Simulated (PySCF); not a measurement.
# The cost of calculations on C4H6O3S

C4H6O3S (SMILES O=S(=O)(O)C1=CCC1) has 14 atoms, and is taken here as neutral and with spin multiplicity 1. An NMR calculation at the PBE0/pcSseg-1 level (173 basis functions) took 18 s in PySCF, on 1 thread of an Arm Neoverse V2. Every run below took under a minute.

Neighbour distances include: S–O 1.42 to 1.62 Å, C–S 1.76 Å, C–C 1.33 to 1.55 Å, O–H 0.96 Å. NMR calculations, computed with PySCF 2.14.0 (with in-house routines). Settings: density fitting. Each one ran with 1 thread of an Arm Neoverse V2.
- PBE (pcSseg-0, 88 functions): 9.9 s; mean C shielding 98.7 ppm, mean H shielding 29.59 ppm, HOMO–LUMO gap 5.01 eV
- B97-2 (Sadlej pVTZ, 254 functions; also field gradients): 46 s; mean C shielding 108.4 ppm, mean H shielding 28.21 ppm, HOMO–LUMO gap 6.75 eV
- PBE0 (pcSseg-1, 173 functions; also field gradients): 18 s; mean C shielding 95.7 ppm, mean H shielding 28.01 ppm, HOMO–LUMO gap 7.15 eV

No ratio to PBE/pcSseg-0 is drawn for B97-2 or PBE0/pcSseg-1, since the runs differ in settings.

Times are wall-clock times, each measured once on a shared host, where other jobs can slow it. Results belong to these settings; their convergence is not shown here.
